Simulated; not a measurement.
# B3SiHBr at 2 levels of theory: results, times and hardware

B3SiHBr (SMILES [BH][B][B][Si]Br) has 6 atoms, and is taken here as neutral and with spin multiplicity 2. A run at the r²SCAN-D4/def2-SVP level (97 basis functions) finished in 5.7 s, on 2 threads of an Arm Neoverse V1.

Neighbour distances: Si–Br 2.33 Å, B–Si 1.84 Å, B–B 1.48 to 1.49 Å, B–H 1.16 Å. Single points, computed with an electronic-structure code. Settings: unrestricted. Hardware for each run: 2 threads of an Arm Neoverse V1.
- r²SCAN-D4 (def2-SVP, 97 functions; no search from other starts): 5.7 s; energy −2938.07688 hartree
- HF (STO-3G, 43 functions): 5.7 s; energy −2903.73589 hartree

No cost ratio is given, since the runs differ in settings. ⟨S²⟩ of the unrestricted determinant reaches 2.26, against 0.75 for a pure spin state.

The r²SCAN-D4/def2-SVP run was launched with `dft run input.yaml --threads 2 --pin off --max-ram 4350MiB --events-out events.jsonl --progress --plain --runs-dir runs`.

Times are wall-clock times, each measured once on a host shared with other jobs, which makes it rough. The program was a development build of December 2026, and later builds may differ in speed. Unless noted, its times include a search for a lower state from other starts. The results hold for the settings shown, and need not be converged.
